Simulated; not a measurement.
CH2FSn at 3 levels of theory: results, times and hardware

CH2FSn (SMILES [CH2]=[Sn-][F]) has 5 atoms, and is taken here with a charge of −1 and with spin multiplicity 3, which need not be its ground state. A run at the CCSD(T)/def2-SVPD level (91 basis functions) finished in 31 s, on 1 thread of an Intel Xeon 6975P-C (Granite Rapids). Every run below took under a minute.

Neighbour distances: Sn–F 2.08 Å, Sn–C 2.24 Å, C–H 1.10 Å. Single points, computed with an electronic-structure code. Settings: unrestricted; core potential. Each one ran with 1 thread of an Intel Xeon 6975P-C (Granite Rapids).

Method   Basis                        Energy (hartree)  Correlation energy (hartree)  Wall time  Notes
PBE0     def2-TZVPD (151 functions)   −353.37399        –                             4.8 s      also forces
MP2      def2-TZVPPD (167 functions)  −352.60022        −0.71424                      5.1 s      6 frozen orbitals
CCSD(T)  def2-SVPD (91 functions)     −352.18504        −0.46945                      31 s       6 frozen orbitals

No ratio to PBE0/def2-TZVPD is drawn for MP2/def2-TZVPPD or CCSD(T)/def2-SVPD, since the runs differ in settings. The highest filled level lies above zero in at least one run, where the extra charge is then held only by the finite basis.

The CCSD(T)/def2-SVPD run was launched with:
    dft run input.yaml --threads 1 --pin off --max-ram 2610MiB --events-out events.jsonl --progress --plain --runs-dir runs

Times are wall-clock times, each measured once on a host shared with other jobs, which makes it rough. The program was a development build of December 2026, and later builds may differ in speed. Unless noted, its times include a search for a lower state from other starts. The results hold for the settings shown, and need not be converged.
